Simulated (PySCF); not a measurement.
# The cost of calculations on SmPH3

SmPH3 has 5 atoms, and is taken here with a charge of +3 and with spin multiplicity 1. A run at the CAM-B3LYP level (66 basis functions) finished in 2.6 s in PySCF, on 2 threads of an Intel Xeon Platinum 8488C (Sapphire Rapids), building on an earlier run. Every run below took under ten seconds.

Neighbour distances: Sm–P 2.96 Å, P–H 1.43 Å. Single points with forces, run with PySCF 2.14.0. Settings: Sm lcecp-1-SVP with ECP51, P def2-SVP, H def2-SVP (66 functions); density fitting; 5 f electrons in the core, outside the multiplicity; started from an earlier run. Each run used 2 threads of an Intel Xeon Platinum 8488C (Sapphire Rapids).

| Method | Energy (hartree) | HOMO–LUMO gap (eV) | Wall time |
| --- | --- | --- | --- |
| CAM-B3LYP | −376.39968 | 6.70 | 2.6 s |
| ωB97X | −376.44290 | 9.02 | 2.5 s |

No ratio is drawn from the two times, because of a start from an earlier run.

The CAM-B3LYP run was launched with `OMP_NUM_THREADS=2 python run.py`.

Each time is the wall time of a single run on a host shared with other jobs, which makes it rough. Results belong to these settings; their convergence is not shown here.
